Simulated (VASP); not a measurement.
# MnSb: results and run times by method

The system is a periodic cell of composition MnSb. A run at the r²SCAN level (2 atoms, 10×10×10 k mesh) finished in 45 min in VASP, with 1 MPI rank on an Intel Xeon (Emerald Rapids).

Cell: 2 atoms, edges of 4.600 Å, angles of 43.6°, 21.00 Å³ per atom. Single points with forces, stress and populations, run with VASP 6.6.1. Settings: spin-polarised.

| Method | Basis | k mesh | Gap (eV) | Pressure (GPa) | Largest force (eV/Å) | Net moment (μB) | Wall time | Hardware | Notes |
| --- | --- | --- | --- | --- | --- | --- | --- | --- | --- |
| PBE | PAW (Mn_pv, Sb), 520 eV | 9×9×9 | none | −1.8 | 0.068 | 3.67 | 10 min | 1 MPI rank, Intel Xeon |  |
| r²SCAN | PAW (Mn_pv, Sb), 550 eV | 10×10×10 | none | 1.6 | 0.083 | 4.08 | 45 min | 1 MPI rank, Intel Xeon (Emerald Rapids) | also fields on a grid |

No ratio is drawn from the two times, since the runs differ in hardware and settings. The time of r²SCAN includes a first step with PBE, which took 9.7 min.

Each step of the r²SCAN run was launched with `mpirun -np 1 vasp_std > vasp.out`.

Times are wall-clock times, each measured once on a shared host, where other jobs can slow it. Results belong to these settings; their convergence is not shown here.
